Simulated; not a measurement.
# Timings for CH6AlGaSi: HF and r²SCAN

CH6AlGaSi has 10 atoms, and is taken here as neutral and with spin multiplicity 1. A run at the r²SCAN-D4/def2-SVP level (112 basis functions) finished in 2.6 s, on 2 threads of an Arm Neoverse V1. Every run below took under ten seconds.

Neighbour distances include: Ga–Si 2.74 Å, Ga–Al 2.90 Å, Si–C 1.87 Å, Al–C 2.06 Å. Single points, computed with an electronic-structure code. Hardware for each run: 2 threads of an Arm Neoverse V1.

| Method | Basis | Energy (hartree) | Wall time | Notes |
| --- | --- | --- | --- | --- |
| r²SCAN-D4 | def2-SVP (112 functions) | −2497.89527 | 2.6 s | no search from other starts |
| HF | STO-3G (47 functions) | −2466.21117 | 0.86 s |  |

No cost ratio is given, since the runs differ in settings.

The r²SCAN-D4/def2-SVP run was launched with `dft run input.yaml --threads 2 --pin off --max-ram 4350MiB --events-out events.jsonl --progress --plain --runs-dir runs`.

Each time is the wall time of a single run on a shared host, where other jobs can slow it. The program was a development build of December 2026, and later builds may differ in speed. Unless noted, its times include a search for a lower state from other starts. Results belong to these settings; their convergence is not shown here.
